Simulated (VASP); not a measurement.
# What PBE and r²SCAN cost for NaB

The system is a crystal of composition NaB with a charge of +0.5 per cell. A run at the r²SCAN level (2 atoms, 2×2×2 shifted k mesh) needed 9.3 min in VASP, with 1 MPI rank on an Intel Xeon Platinum 8259CL (Cascade Lake). Every run below took under ten minutes.

Cell: 2 atoms, space group Fm-3m, edges of 3.796 Å, angles of 60°, 19.33 Å³ per atom. Single point with fields on a grid, computed with VASP 6.6.1. Settings: plane waves to 550 eV with PAW (B, Na_pv); a 2×2×2 shifted k mesh; no spin polarisation; symmetry off. r²SCAN took 9.3 min with 1 MPI rank on an Intel Xeon Platinum 8259CL (Cascade Lake). Result: no gap.

The time of r²SCAN includes a first step with PBE, which took 1.9 min.

Another cell: 2 atoms, space group Fm-3m, edges of 4.110 Å, angles of 60°, 24.55 Å³ per atom. Single point with fields on a grid, computed with VASP 6.6.1. Settings: plane waves to 520 eV with PAW (B, Na_pv); a 4×4×4 k mesh; no spin polarisation. PBE took 6.3 s with 1 MPI rank on an Intel Xeon. Result: no gap.

Each step of the r²SCAN run was launched with `mpirun -np 1 vasp_std > vasp.out`.

Each time is the wall time of a single run on a host shared with other jobs, which makes it rough. The 2×2×2 and 4×4×4 meshes are coarse, and a denser one would cost more. Results belong to these settings; their convergence is not shown here.
